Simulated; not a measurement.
# How long does r²SCAN take for Cs2PdF6?

The system is a crystal of composition Cs2PdF6. A relaxation of cell and atoms at the r²SCAN+rVV10 level (9 atoms, 6×6×6 k mesh) took 75 s, on 4 threads of an Arm Neoverse V1.

Starting cell: 9 atoms, space group P-62m, edges of 7.072, 7.072 and 3.481 Å, angles of 90°, 90° and 120°, 16.75 Å³ per atom. Relaxation of cell and atoms, computed with an electronic-structure code. Settings: plane waves to 500 eV with PAW; a 6×6×6 k mesh; no spin polarisation. r²SCAN+rVV10 took 75 s on 4 threads of an Arm Neoverse V1. Result: relaxed volume 16.69 Å³/atom, no gap.

Starting cell: 9 atoms, space group P-62m, edges of 7.240, 7.240 and 3.952 Å, angles of 90°, 90° and 120°, 19.93 Å³ per atom. Relaxation of cell and atoms, computed with an electronic-structure code. Settings: plane waves to 420 eV with PAW; a 6×6×6 k mesh; no spin polarisation. PBEsol took 90 s on 4 threads of an Arm Neoverse V1. Result: relaxed volume 16.75 Å³/atom, no gap.

The r²SCAN+rVV10 run was launched with `dft run input.yaml --threads 4 --pin off --max-ram 4608MiB --backend cpu --events-out ev --progress --plain --runs-dir out`.

Times are wall-clock times, each measured once on a shared host, where other jobs can slow it. The times of the program are those of a development build of December 2026. Results belong to these settings; their convergence is not shown here.
